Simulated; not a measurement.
# The cost of calculations on CH4GeOS

CH4GeOS (SMILES C[O][Ge][SH]) has 8 atoms, and is taken here as neutral and with spin multiplicity 1. A run at the CCSD(T)/def2-TZVPP level (208 basis functions) took 87 s, on 4 threads of an Arm Neoverse V1. Every run below took under five minutes.

Neighbour distances include: Ge–S 2.27 Å, Ge–O 1.78 Å, C–O 1.40 Å, S–H 1.34 Å. Single points, run with an electronic-structure code. Each run used 4 threads of an Arm Neoverse V1.

| Method | Basis | Energy (hartree) | Correlation energy (hartree) | HOMO–LUMO gap (eV) | Dipole (D) | Wall time | Notes |
| --- | --- | --- | --- | --- | --- | --- | --- |
| BLYP-D4 | def2-TZVPP (208 functions) | −2591.07801 | – | 3.58 | – | 1.6 s |  |
| revPBE-D4 | def2-TZVPP (208 functions) | −2590.78593 | – | 3.64 | – | 1.8 s |  |
| B97M-V | def2-TZVPP (208 functions) | −2590.51682 | – | 3.99 | – | 8.0 s |  |
| r²SCAN-D4 | def2-TZVPP (208 functions) | −2590.93479 | – | 3.92 | 1.42 | 4.4 s | also forces |
| CAM-B3LYP-D4 | def2-TZVPP (208 functions) | −2591.12212 | – | 7.66 | – | 2.9 s |  |
| HSE06-D4 | def2-TZVPP (208 functions) | −2590.49311 | – | 4.63 | – | 2.8 s |  |
| PBE0-D4 | def2-TZVPP (208 functions) | −2590.50587 | – | 5.39 | – | 2.6 s |  |
| PBE-QIDH | def2-TZVPP (208 functions) | −2590.06529 | – | – | – | 4.5 s | 16 frozen orbitals |
| MP2 | def2-QZVPP (393 functions) | −2589.24572 | −1.13321 | – | – | 17 s | 16 frozen orbitals |
| RPA@PBE | def2-TZVPP (208 functions) | −2589.30498 | −1.31957 | – | – | 4.6 s | 16 frozen orbitals |
| CCSD(T) | def2-TZVPP (208 functions) | −2588.94186 | −0.88832 | – | – | 87 s | 16 frozen orbitals |

On like hardware and at like settings, PBE-QIDH/def2-TZVPP took about 2.8 times as long as BLYP-D4/def2-TZVPP, RPA@PBE/def2-TZVPP about 2.8 times and CCSD(T)/def2-TZVPP about 54 times. No ratio to BLYP-D4/def2-TZVPP is drawn for r²SCAN-D4/def2-TZVPP or MP2/def2-QZVPP, since the runs differ in settings.

The CCSD(T)/def2-TZVPP run was launched with `dft run in.yaml --threads 4 --pin off --events-out ev --progress --plain --max-ram 10444MiB`.

Times are wall-clock times, each measured once on a shared host, where other jobs can slow it. The program was a development build of December 2026, and later builds may differ in speed. Unless noted, its times include a search for a lower state from other starts. Results belong to these settings; their convergence is not shown here.
